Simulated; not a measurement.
# How long does CCSD(T) take for GaAlSiHF2?

GaAlSiHF2 has 6 atoms, and is taken here with a charge of +1 and with spin multiplicity 1. A run at the CCSD(T)/def2-SVP level (101 basis functions) took 8.7 s, on 1 thread of an Intel Xeon 6975P-C (Granite Rapids). Every run below took under a minute.

Neighbour distances: Al–Si 2.52 Å, Al–F 1.73 Å, Si–H 1.53 Å. No bond of normal length joins AlSiHF2 and Ga, which come within 2.31 Å. Single points, computed with an electronic-structure code. Each run used 1 thread of an Intel Xeon 6975P-C (Granite Rapids).
- PBE0 (def2-TZVPD, 229 functions; also forces): 11 s; energy −2656.35520 hartree, HOMO–LUMO gap 3.55 eV
- MP2 (def2-TZVPP, 208 functions; 21 frozen orbitals): 11 s; energy −2654.41353 hartree, correlation energy −0.84930 hartree
- CCSD(T) (def2-SVP, 101 functions; 21 frozen orbitals): 8.7 s; energy −2653.60209 hartree, correlation energy −0.72558 hartree

No ratio to PBE0/def2-TZVPD is drawn for MP2/def2-TZVPP or CCSD(T)/def2-SVP, since the runs differ in settings.

Another geometry was used too. Neighbour distances: Al–Si 2.40 Å, Al–F 1.75 Å, Si–H 1.52 Å. No bond of normal length joins AlSiHF2 and Ga, which come within 2.49 Å. Single point, computed with an electronic-structure code. Settings: def2-SVP (101 functions); no search from other starts. r²SCAN-D4 took 2.2 s on 1 thread of an Intel Xeon 6975P-C (Granite Rapids). Result: energy −2656.18886 hartree, HOMO–LUMO gap 1.63 eV.

The CCSD(T)/def2-SVP run was launched with `dft run input.yaml --threads 1 --pin off --max-ram 2610MiB --events-out events.jsonl --progress --plain --runs-dir runs`.

Times are wall-clock times, each measured once on a shared host, where other jobs can slow it. The program was a development build of December 2026, and later builds may differ in speed. Unless noted, its times include a search for a lower state from other starts. Results belong to these settings; their convergence is not shown here.
